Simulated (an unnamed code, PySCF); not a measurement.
# Timings for C4H10O3: PBE, CCSD(T) and more

C4H10O3 (SMILES OCCOCCO) has 17 atoms, and is taken here as neutral and with spin multiplicity 1. A run at the CCSD(T)/def2-TZVPP level (357 basis functions) finished in 18 s in the unnamed code, on one NVIDIA H100 GPU and 2 threads of an AMD EPYC 7R13 (Zen 3).

Neighbour distances: C–O 1.41 Å, C–C 1.51 Å, O–H 0.96 Å, C–H 1.09 to 1.10 Å. Single points, computed with the unnamed code. Each run used one NVIDIA H100 GPU and 2 threads of an AMD EPYC 7R13 (Zen 3).

| Method | Basis | Energy (hartree) | Correlation energy (hartree) | HOMO–LUMO gap (eV) | Dipole (D) | Wall time | Notes |
| --- | --- | --- | --- | --- | --- | --- | --- |
| BLYP-D4 | def2-TZVPP (357 functions) | −384.14222 | – | 5.75 | – | 5.5 s |  |
| revPBE-D4 | def2-TZVPP (357 functions) | −384.15794 | – | 5.87 | – | 5.0 s |  |
| B97M-V | def2-TZVPP (357 functions) | −384.17631 | – | 6.58 | – | 7.0 s |  |
| r²SCAN-D4 | def2-TZVPP (357 functions) | −384.03821 | – | 6.89 | 1.18 | 4.2 s | also forces |
| HSE06-D4 | def2-TZVPP (357 functions) | −383.80260 | – | 7.53 | – | 6.5 s |  |
| PBE0-D4 | def2-TZVPP (357 functions) | −383.82300 | – | 8.31 | – | 6.5 s |  |
| r²SCAN0-D4 | def2-TZVPP (357 functions) | −383.99162 | – | 9.01 | – | 7.0 s |  |
| PBE-QIDH | def2-TZVPP (357 functions) | −383.76226 | – | – | – | 8.5 s | 7 frozen orbitals |
| MP2 | def2-QZVPP (699 functions) | −383.53706 | −1.50852 | – | – | 8.0 s | 7 frozen orbitals |
| RPA@PBE | def2-TZVPP (357 functions) | −384.17495 | −2.24090 | – | – | 9.0 s | 7 frozen orbitals |
| CCSD(T) | def2-TZVPP (357 functions) | −383.51865 | −1.50816 | – | – | 18 s | 7 frozen orbitals |

No ratio to BLYP-D4/def2-TZVPP is drawn for the higher levels, because of different settings or a GPU on a shared host.

Another geometry was used too. Neighbour distances: C–O 1.40 to 1.41 Å, C–C 1.53 Å, O–H 0.96 to 0.97 Å, C–H 1.09 to 1.10 Å. Single points, computed with PySCF 2.14.0. Settings: 6-31G* (118 functions). Each run used 1 thread of an Intel Xeon at 2.7 GHz.

| Method | Energy (hartree) | HOMO–LUMO gap (eV) | Dipole (D) |
| --- | --- | --- | --- |
| PBE | −383.59897 | 6.48 | 1.27 |
| r²SCAN | −383.84216 | 7.42 | 1.34 |
| PBE0 | −383.63209 | 9.30 | 1.40 |

The CCSD(T)/def2-TZVPP run was launched with `dft run in.yaml --threads 2 --pin off --events-out ev --progress --plain --max-ram 32768MiB --backend cuda --devices 0, --max-vram 18GiB`.

Times are wall-clock times, each measured once on a shared host, where other jobs can slow it. Other jobs may have used the GPU too. The unnamed code was a development build of December 2026, and later builds may differ in speed. Unless noted, its times include a search for a lower state from other starts. Results belong to these settings; their convergence is not shown here.
